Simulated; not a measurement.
# Timings for C2HNaS: HF and r²SCAN

C2HNaS (SMILES [Na][C]#CS) has 5 atoms, and is taken here as neutral and with spin multiplicity 1. A run at the r²SCAN-D4/def2-SVP level (66 basis functions) took 2.0 s, on 1 thread of an Arm Neoverse V1.

Neighbour distances: C–S 1.73 Å, Na–C 2.16 Å, C–C 1.21 Å, S–H 1.34 Å. Single points, computed with an electronic-structure code. Each one ran with 1 thread of an Arm Neoverse V1.
- r²SCAN-D4 (def2-SVP, 66 functions; no search from other starts): 2.0 s; energy −636.86987 hartree
- HF (STO-3G, 29 functions): 0.12 s; energy −628.31691 hartree

No cost ratio is given, since the runs differ in settings.

The r²SCAN-D4/def2-SVP run was launched with `dft run input.yaml --threads 1 --pin off --max-ram 2610MiB --events-out events.jsonl --progress --plain --runs-dir runs`.

Times are wall-clock times, each measured once on a shared host, where other jobs can slow it. The times of the program are those of a development build of December 2026. Unless noted, its times include a search for a lower state from other starts. Results belong to these settings; their convergence is not shown here.
